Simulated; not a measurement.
The cost of calculations on VN2H5O2

VN2H5O2 has 10 atoms, and is taken here with a charge of +1 and with spin multiplicity 2. A run at the MP2/def2-QZVPP level (471 basis functions) finished in 50 s, on one NVIDIA H100 GPU and 2 threads of an AMD EPYC 7R13 (Zen 3). Every run below took under five minutes.

Neighbour distances: V–O 1.78 Å, V–N 1.61 to 1.83 Å, O–H 0.96 Å, N–H 1.01 Å. Single points, computed with an electronic-structure code. Settings: unrestricted.

Method     Basis                       Energy (hartree)  Correlation energy (hartree)  Wall time  Hardware                                            Notes
PBE-D4     def2-TZVPP (258 functions)  −1206.40822       –                             16 s       2 threads, AMD EPYC 7R13 (Zen 3)
r²SCAN-D4  def2-TZVPP (258 functions)  −1206.73882       –                             27 s       2 threads, AMD EPYC 7R13 (Zen 3)
B3LYP-D4   def2-TZVPP (258 functions)  −1206.89697       –                             23 s       2 threads, AMD EPYC 7R13 (Zen 3)
PBE0-D4    def2-TZVPP (258 functions)  −1206.36130       –                             22 s       2 threads, AMD EPYC 7R13 (Zen 3)
ωB97M-V    def2-TZVPP (258 functions)  −1206.68482       –                             94 s       2 threads, AMD EPYC 7R13 (Zen 3)
B2PLYP     def2-TZVPP (258 functions)  −1206.52887       –                             92 s       2 threads, AMD EPYC 7R13 (Zen 3)                    9 frozen orbitals
MP2        def2-QZVPP (471 functions)  −1205.71929       −1.44073                      50 s       1 × NVIDIA H100 + 2 threads, AMD EPYC 7R13 (Zen 3)  9 frozen orbitals

No ratio to PBE-D4/def2-TZVPP is drawn for the higher levels, because of different hardware or settings or searches for a lower state. ⟨S²⟩ of the unrestricted determinant reaches 2.05, against 0.75 for a pure spin state.

The MP2/def2-QZVPP run was launched with:
    dft run in.yaml --threads 2 --pin off --events-out ev --progress --plain --max-ram 32768MiB --backend cuda --devices 0, --max-vram 18GiB

Each time is the wall time of a single run on a host shared with other jobs, which makes it rough. Other jobs may have used the GPU too. The program was a development build of December 2026, and later builds may differ in speed. Unless noted, its times include a search for a lower state from other starts. The results hold for the settings shown, and need not be converged.
